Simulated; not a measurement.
# What r²SCAN and CCSD(T) cost for CClGeMg

CClGeMg (SMILES [Cl][Mg][C]#[Ge]) has 4 atoms, and is taken here as neutral and with spin multiplicity 2. A run at the CCSD(T)/def2-SVP level (82 basis functions) finished in 15 s, on 2 threads of an Intel Xeon at 2.7 GHz.

Neighbour distances: Ge–C 1.80 Å, Mg–Cl 2.20 Å, Mg–C 2.03 Å. Single points, computed with an electronic-structure code. Settings: unrestricted. Each one ran with 2 threads of an Intel Xeon at 2.7 GHz.

| Method | Basis | Energy (hartree) | Correlation energy (hartree) | Dipole (D) | Wall time | Notes |
| --- | --- | --- | --- | --- | --- | --- |
| PBE0 | def2-TZVPD (172 functions) | −2774.81330 | – | 2.29 | 36 s | also forces |
| MP2 | def2-TZVPP (153 functions) | −2773.06951 | −0.70554 | – | 19 s | 16 frozen orbitals |
| CCSD(T) | def2-SVP (82 functions) | −2772.33398 | −0.50421 | – | 15 s | 16 frozen orbitals |

No ratio to PBE0/def2-TZVPD is drawn for MP2/def2-TZVPP or CCSD(T)/def2-SVP, since the runs differ in settings. ⟨S²⟩ of the unrestricted determinant reaches 1.19, against 0.75 for a pure spin state.

Another geometry was used too. Neighbour distances: Ge–C 1.79 Å, Mg–Cl 2.14 Å, Mg–C 2.05 Å. Single point, run with an electronic-structure code. Settings: def2-SVP (82 functions); unrestricted; no search from other starts. r²SCAN-D4 took 11 s on 2 threads of an Intel Xeon at 2.7 GHz. Result: energy −2774.76715 hartree.

The CCSD(T)/def2-SVP run was launched with `dft run input.yaml --threads 2 --pin off --max-ram 4350MiB --events-out events.jsonl --progress --plain --runs-dir runs`.

Times are wall-clock times, each measured once on a host shared with other jobs, which makes it rough. The times of the program are those of a development build of December 2026. Unless noted, its times include a search for a lower state from other starts. The results hold for the settings shown, and need not be converged.
